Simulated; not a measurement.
# What PBE and CCSD(T) cost for C2H7BFGa

C2H7BFGa (SMILES C[BH][Ga]([CH3])[F]) has 12 atoms, and is taken here as neutral and with spin multiplicity 1. A run at the CCSD(T)/def2-TZVPP level (270 basis functions) needed 6.2 min, on 4 threads of an Arm Neoverse V1.

Neighbour distances include: Ga–F 1.78 Å, Ga–C 1.96 Å, Ga–B 2.09 Å, B–C 1.55 Å. Single points, run with an electronic-structure code. Hardware for each run: 4 threads of an Arm Neoverse V1.

| Method | Basis | Energy (hartree) | Correlation energy (hartree) | HOMO–LUMO gap (eV) | Dipole (D) | Wall time | Notes |
| --- | --- | --- | --- | --- | --- | --- | --- |
| PBE-D4 | def2-TZVPP (270 functions) | −2129.54295 | – | 3.15 | 3.09 | 3.2 s | also forces |
| r²SCAN-D4 | def2-TZVPP (270 functions) | −2129.96633 | – | 3.73 | 3.16 | 6.5 s | also forces |
| PBE0-D4 | def2-TZVPP (270 functions) | −2129.60436 | – | 5.33 | – | 4.1 s |  |
| ωB97M-V | def2-TZVPP (270 functions) | −2129.88880 | – | 9.41 | 3.18 | 16 s | also forces |
| ωB97X-V | def2-TZVPP (270 functions) | −2129.84736 | – | 9.81 | – | 11 s |  |
| B2PLYP | def2-TZVPP (270 functions) | −2129.56316 | – | – | – | 8.0 s | 13 frozen orbitals |
| MP2 | def2-QZVPP (527 functions) | −2128.58075 | −1.23237 | – | – | 47 s | 13 frozen orbitals |
| CCSD(T) | def2-TZVPP (270 functions) | −2128.30055 | −1.00211 | – | – | 6.2 min | 13 frozen orbitals |

At the same numerical settings on the same kind of machine, r²SCAN-D4/def2-TZVPP took about 2.1 times as long as PBE-D4/def2-TZVPP, and ωB97M-V/def2-TZVPP about 5.1 times. No ratio to PBE-D4/def2-TZVPP is drawn for the other higher levels, since the runs differ in settings.

The CCSD(T)/def2-TZVPP run was launched with `dft run in.yaml --threads 4 --pin off --events-out ev --progress --plain --max-ram 10444MiB`.

Times are wall-clock times, each measured once on a host shared with other jobs, which makes it rough. The program was a development build of December 2026, and later builds may differ in speed. Unless noted, its times include a search for a lower state from other starts. Results belong to these settings; their convergence is not shown here.
